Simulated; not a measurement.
# Cd7: results and run times by method

Cd7 has 7 atoms, and is taken here with a charge of +1 and with spin multiplicity 2. A run at the RPA@PBE/def2-TZVP level (280 basis functions) finished in 58 s, on 4 threads of an Arm Neoverse V2, building on an earlier run. Every run below took under five minutes.

Neighbour distances: Cd–Cd 3.03 to 3.33 Å. Single points, run with an electronic-structure code. Settings: def2-TZVP (280 functions); unrestricted; no search from other starts; core potential; started from an earlier run. Each run used 4 threads of an Arm Neoverse V2.

| Method | Energy (hartree) | Correlation energy (hartree) | Wall time | Notes |
| --- | --- | --- | --- | --- |
| LDA | −1172.28620 | – | 6.0 s |  |
| PBE | −1174.34214 | – | 14 s | also forces |
| r²SCAN | −1174.68938 | – | 35 s |  |
| B3LYP | −1174.70485 | – | 25 s |  |
| LC-ωPBE | −1174.31257 | – | 46 s |  |
| PBE0 | −1174.24336 | – | 28 s |  |
| MP2 | −1171.49216 | −3.54120 | 64 s | no frozen orbitals |
| RPA@PBE | −1172.37148 | −4.54477 | 58 s | no frozen orbitals |

No ratio to PBE is drawn for the higher levels, since the runs differ in settings. ⟨S²⟩ of the unrestricted determinant reaches 0.97, against 0.75 for a pure spin state.

The RPA@PBE run was launched with `dft run in.yaml --threads 4 --pin off --events-out ev --progress --plain --max-ram 4787MiB`.

Each time is the wall time of a single run on a host shared with other jobs, which makes it rough. The program was a development build of December 2026, and later builds may differ in speed. Results belong to these settings; their convergence is not shown here.
